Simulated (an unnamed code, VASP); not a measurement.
# How long does r²SCAN take for LuSF?

The system is a crystal of composition LuSF. A relaxation of cell and atoms at the r²SCAN+rVV10 level (6 atoms, 6×6×4 k mesh) finished in 94 s in the unnamed code, on 2 threads of an AMD EPYC 7R13 (Zen 3).

Starting cell: 6 atoms, space group Pmmn, edges of 3.841, 4.016 and 8.518 Å, angles of 90°, 21.90 Å³ per atom. Relaxation of cell and atoms, run with the unnamed code. Settings: plane waves to 500 eV with PAW; a 6×6×4 k mesh; no spin polarisation. r²SCAN+rVV10 took 94 s on 2 threads of an AMD EPYC 7R13 (Zen 3). Result: relaxed volume 21.66 Å³/atom, gap 2.32 eV.

The cell is the same as at the start above. Single point with forces and stress, computed with VASP 6.6.1. Settings: plane waves to 600 eV with PAW (F, Lu, S); a 6×6×4 k mesh; no spin polarisation; PBEsol, with 1 MPI rank on an AMD EPYC (Zen 5). Result: gap 1.88 eV, pressure 0.3 GPa, largest force 0.055 eV/Å.

The r²SCAN+rVV10 run was launched with `dft run input.yaml --threads 2 --pin off --max-ram 18432MiB --backend cpu --events-out ev --progress --plain --runs-dir out`.

Each time is the wall time of a single run on a host shared with other jobs, which makes it rough. The unnamed code was a development build of December 2026, and later builds may differ in speed. Gaps are read on the k mesh, which can miss the band edges. Results belong to these settings; their convergence is not shown here.
